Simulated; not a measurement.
# Ge2HF: results and run times by method

Ge2HF has 4 atoms, and is taken here as neutral and with spin multiplicity 3, which need not be its ground state. A run at the CCSDT(Q)/cc-pVDZ level (73 basis functions) finished in 15 s, on one NVIDIA H100 GPU and 2 threads of an AMD EPYC 7R13 (Zen 3).

Neighbour distances: Ge–Ge 2.40 Å, Ge–F 2.01 Å, Ge–H 1.80 Å. Single points, computed with an electronic-structure code. Settings: unrestricted.

| Method | Basis | Energy (hartree) | Correlation energy (hartree) | Dipole (D) | Wall time | Hardware | Notes |
| --- | --- | --- | --- | --- | --- | --- | --- |
| PBE | cc-pVDZ (73 functions) | −4253.61025 | – | – | 7.5 s | 1 thread, AMD EPYC 7R13 (Zen 3) |  |
| r²SCAN | cc-pVDZ (73 functions) | −4254.26320 | – | 1.32 | 16 s | 1 thread, AMD EPYC 7R13 (Zen 3) | also forces |
| HF | cc-pVDZ (73 functions) | −4250.62421 | – | – | 9.0 s | 1 thread, AMD EPYC 7R13 (Zen 3) |  |
| B3LYP | cc-pVDZ (73 functions) | −4254.41766 | – | – | 12 s | 1 thread, AMD EPYC 7R13 (Zen 3) |  |
| ωB97M-V | cc-pVDZ (73 functions) | −4254.07177 | – | 1.49 | 49 s | 1 thread, AMD EPYC 7R13 (Zen 3) | also forces |
| ωB97X-V | cc-pVDZ (73 functions) | −4253.89322 | – | – | 34 s | 1 thread, AMD EPYC 7R13 (Zen 3) |  |
| B2PLYP | cc-pVDZ (73 functions) | −4253.41438 | – | – | 11 s | 1 thread, AMD EPYC 7R13 (Zen 3) | 29 frozen orbitals |
| RPA@PBE | cc-pVDZ (73 functions) | −4251.13153 | −0.56277 | – | 12 s | 1 thread, AMD EPYC 7R13 (Zen 3) | 29 frozen orbitals |
| CCSD(T) | cc-pVDZ (73 functions) | −4250.99711 | −0.37290 | – | 36 s | 1 thread, AMD EPYC 7R13 (Zen 3) | 29 frozen orbitals; also forces |
| CCSD(T) | cc-pVTZ (130 functions) | −4251.27822 | −0.47629 | – | 8.5 s | 1 × NVIDIA H100 + 2 threads, AMD EPYC 7R13 (Zen 3) | 29 frozen orbitals |
| CCSDT(Q) | cc-pVDZ (73 functions) | −4250.99957 | −0.37534 | – | 15 s | 1 × NVIDIA H100 + 2 threads, AMD EPYC 7R13 (Zen 3) | 29 frozen orbitals |

No ratio to PBE/cc-pVDZ is drawn for the higher levels, because of different hardware or settings or searches for a lower state.

The CCSDT(Q)/cc-pVDZ run was launched with `dft run in.yaml --threads 2 --pin off --events-out ev --progress --plain --max-ram 24576MiB --backend cuda --devices 0, --max-vram 18GiB`.

Each time is the wall time of a single run on a host shared with other jobs, which makes it rough. Other jobs may have used the GPU too. The program was a development build of December 2026, and later builds may differ in speed. Unless noted, its times include a search for a lower state from other starts. The results hold for the settings shown, and need not be converged.
